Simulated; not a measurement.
# What SVWN5 and PBE0-DH cost for C5H12ClGaO

C5H12ClGaO (SMILES C[CH2][Ga]([Cl])[O]C(C)C) has 20 atoms, and is taken here as neutral and with spin multiplicity 3, which need not be its ground state. A run at the PBE0-DH/aug-pcseg-2 level (661 basis functions) took 95 s, on one NVIDIA H100 GPU and 4 threads of an AMD EPYC 7R13 (Zen 3).

Neighbour distances include: Ga–Cl 2.16 Å, Ga–O 1.77 Å, Ga–C 1.95 Å, C–O 1.41 Å. Single point with forces, run with an electronic-structure code. Settings: aug-pcseg-2 (661 functions); unrestricted. PBE0-DH (20 frozen orbitals) took 95 s on one NVIDIA H100 GPU and 4 threads of an AMD EPYC 7R13 (Zen 3). Result: energy −2657.21147 hartree.

Another geometry was used too. Neighbour distances include: Ga–Cl 2.34 Å, Ga–O 1.77 Å, Ga–C 1.78 Å, C–O 1.32 Å. No bond of normal length joins C5H9ClGaO, H, H and H, which come within 1.41 Å. The geometry need not be a minimum. Single point, run with an electronic-structure code. Settings: aug-pcseg-2 (661 functions); unrestricted; density fitting. SVWN5 took 31 s on one NVIDIA H100 GPU and 4 threads of an AMD EPYC 7R13 (Zen 3). Result: energy −2650.82375 hartree.

The PBE0-DH run was launched with `dft run in.yaml --threads 4 --pin off --events-out ev --progress --plain --max-ram 46080MiB --backend cuda --devices 0, --max-vram 37GiB`.

Times are wall-clock times, each measured once on a shared host, where other jobs can slow it. Other jobs may have used the GPU too. The times of the program are those of a development build of December 2026. Unless noted, its times include a search for a lower state from other starts. Results belong to these settings; their convergence is not shown here.
